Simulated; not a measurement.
# How long does CCSD(T) take for CH10AlNO?

CH10AlNO has 14 atoms, and is taken here as neutral and with spin multiplicity 1. A run at the CCSD(T)/def2-TZVPP level (275 basis functions) finished in 26 s, on 8 threads of an Intel Xeon 6975P-C (Granite Rapids).

Neighbour distances include: Al–O 2.25 Å, Al–N 1.93 Å, Al–C 2.22 Å, Al–H 1.60 to 1.84 Å. The geometry comes from a search for a transition state. Single points, computed with an electronic-structure code. Each run used 8 threads of an Intel Xeon 6975P-C (Granite Rapids).

| Method | Basis | Energy (hartree) | Correlation energy (hartree) | HOMO–LUMO gap (eV) | Wall time | Notes |
| --- | --- | --- | --- | --- | --- | --- |
| LDA | def2-TZVPP (275 functions) | −414.11318 | – | – | 0.60 s |  |
| PBE-D4 | def2-TZVPP (275 functions) | −416.24967 | – | – | 0.80 s |  |
| B97M-V | def2-TZVPP (275 functions) | −416.50997 | – | – | 2.6 s |  |
| r²SCAN-D4 | def2-TZVPP (275 functions) | −416.47675 | – | – | 1.2 s |  |
| HF | STO-3G (34 functions) | −409.72411 | – | – | 0.10 s |  |
| B3LYP-D4 | def2-TZVPP (275 functions) | −416.64526 | – | – | 1.1 s |  |
| PBE0-D4 | def2-TZVPP (275 functions) | −416.28679 | – | 6.65 | 1.1 s |  |
| ωB97M-V | def2-TZVPP (275 functions) | −416.48473 | – | – | 2.6 s |  |
| B2PLYP | def2-TZVPP (275 functions) | −416.33654 | – | – | 1.9 s | 8 frozen orbitals |
| MP2 | def2-QZVPP (541 functions) | −415.83252 | −0.85451 | – | 9.0 s | 8 frozen orbitals |
| RPA@PBE | def2-TZVPP (275 functions) | −416.24744 | −1.33289 | – | 1.9 s | 8 frozen orbitals |
| CCSD(T) | def2-TZVPP (275 functions) | −415.83319 | −0.87127 | – | 26 s | 8 frozen orbitals |

At the same numerical settings on the same kind of machine, B2PLYP/def2-TZVPP took about 0.72 times as long as B97M-V/def2-TZVPP, RPA@PBE/def2-TZVPP about 0.76 times and CCSD(T)/def2-TZVPP about 10 times. A ratio under one can come from fewer iterations or a quieter host. No ratio to B97M-V/def2-TZVPP is drawn for MP2/def2-QZVPP, since the runs differ in settings.

The CCSD(T)/def2-TZVPP run was launched with `dft run in.yaml --threads 8 --pin off --events-out ev --progress --plain --max-ram 19148MiB`.

Times are wall-clock times, each measured once on a shared host, where other jobs can slow it. The times of the program are those of a development build of December 2026. Unless noted, its times include a search for a lower state from other starts. Results belong to these settings; their convergence is not shown here.
